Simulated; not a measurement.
# What BLYP and CCSD(T) cost for CH5BNO

CH5BNO (SMILES CO[B]N) has 9 atoms, and is taken here as neutral and with spin multiplicity 2. A run at the CCSD(T)/def2-TZVPP level (194 basis functions) finished in 21 s, on one NVIDIA H100 GPU and 2 threads of an AMD EPYC 7R13 (Zen 3).

Neighbour distances include: C–O 1.41 Å, B–O 1.35 Å, B–N 1.39 Å, N–H 1.00 to 1.01 Å. Single points, computed with an electronic-structure code. Settings: unrestricted.

| Method | Basis | Energy (hartree) | Correlation energy (hartree) | Dipole (D) | Wall time | Hardware | Notes |
| --- | --- | --- | --- | --- | --- | --- | --- |
| BLYP-D4 | def2-TZVPP (194 functions) | −195.97584 | – | – | 2.9 s | 2 threads, AMD EPYC 7R13 (Zen 3) |  |
| revPBE-D4 | def2-TZVPP (194 functions) | −195.98275 | – | – | 3.1 s | 2 threads, AMD EPYC 7R13 (Zen 3) |  |
| B97M-V | def2-TZVPP (194 functions) | −196.00321 | – | – | 8.5 s | 2 threads, AMD EPYC 7R13 (Zen 3) |  |
| r²SCAN-D4 | def2-TZVPP (194 functions) | −195.92190 | – | 0.49 | 5.5 s | 2 threads, AMD EPYC 7R13 (Zen 3) | also forces |
| HSE06-D4 | def2-TZVPP (194 functions) | −195.79238 | – | – | 8.1 s | 2 threads, AMD EPYC 7R13 (Zen 3) |  |
| PBE0-D4 | def2-TZVPP (194 functions) | −195.80312 | – | – | 3.5 s | 2 threads, AMD EPYC 7R13 (Zen 3) |  |
| ωB97X-V | def2-TZVPP (194 functions) | −195.96245 | – | – | 14 s | 2 threads, AMD EPYC 7R13 (Zen 3) |  |
| PBE-QIDH | def2-TZVPP (194 functions) | −195.76965 | – | – | 9.6 s | 2 threads, AMD EPYC 7R13 (Zen 3) | 4 frozen orbitals |
| RPA@PBE | def2-TZVPP (194 functions) | −195.97594 | −1.13531 | – | 11 s | 2 threads, AMD EPYC 7R13 (Zen 3) | 4 frozen orbitals |
| CCSD(T) | def2-SVP (81 functions) | −195.26196 | −0.60907 | – | 16 s | 2 threads, AMD EPYC 7R13 (Zen 3) | 4 frozen orbitals |
| CCSD(T) | def2-TZVPP (194 functions) | −195.63420 | −0.75122 | – | 21 s | 1 × NVIDIA H100 + 2 threads, AMD EPYC 7R13 (Zen 3) | 4 frozen orbitals |

No ratio to BLYP-D4/def2-TZVPP is drawn for the higher levels, because of different hardware or settings or searches for a lower state. A busy host probably lengthened the run of CCSD(T)/def2-TZVPP.

The CCSD(T)/def2-TZVPP run was launched with `dft run in.yaml --threads 2 --pin off --events-out ev --progress --plain --max-ram 32768MiB --backend cuda --devices 0, --max-vram 18GiB`.

Each time is the wall time of a single run on a host shared with other jobs, which makes it rough. Other jobs may have used the GPU too. The program was a development build of December 2026, and later builds may differ in speed. Unless noted, its times include a search for a lower state from other starts. The results hold for the settings shown, and need not be converged.
